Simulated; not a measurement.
# The cost of calculations on C4H6Se2

C4H6Se2 (SMILES C#CC[Se][Se]C) has 12 atoms, and is taken here as neutral and with spin multiplicity 1. A run at the CCSD(T)/def2-SVP level (150 basis functions) finished in 43 s, on 4 threads of an Arm Neoverse V2. Every run below took under a minute.

Neighbour distances: Se–Se 2.31 Å, C–Se 1.95 to 1.98 Å, C–C 1.21 to 1.45 Å, C–H 1.07 to 1.10 Å. Single points, run with an electronic-structure code. Each one ran with 4 threads of an Arm Neoverse V2.

| Method | Basis | Energy (hartree) | Correlation energy (hartree) | Wall time | Notes |
| --- | --- | --- | --- | --- | --- |
| MP2 | def2-TZVPP (304 functions) | −4955.84707 | −1.19498 | 9.0 s | 22 frozen orbitals |
| CCSD(T) | def2-SVP (150 functions) | −4954.95878 | −1.07994 | 43 s | 22 frozen orbitals |

No cost ratio is given, since the runs differ in settings.

Another geometry was used too. Neighbour distances: Se–Se 2.29 Å, C–Se 1.97 to 2.02 Å, C–C 1.20 to 1.43 Å, C–H 1.05 to 1.09 Å. Single point, computed with an electronic-structure code. Settings: def2-SVP (150 functions); no search from other starts. r²SCAN-D4 took 2.0 s on 4 threads of an Arm Neoverse V2. Result: energy −4958.27260 hartree.

The CCSD(T)/def2-SVP run was launched with `dft run input.yaml --threads 4 --pin off --max-ram 7830MiB --events-out events.jsonl --progress --plain --runs-dir runs`.

Each time is the wall time of a single run on a shared host, where other jobs can slow it. The program was a development build of December 2026, and later builds may differ in speed. Unless noted, its times include a search for a lower state from other starts. Results belong to these settings; their convergence is not shown here.
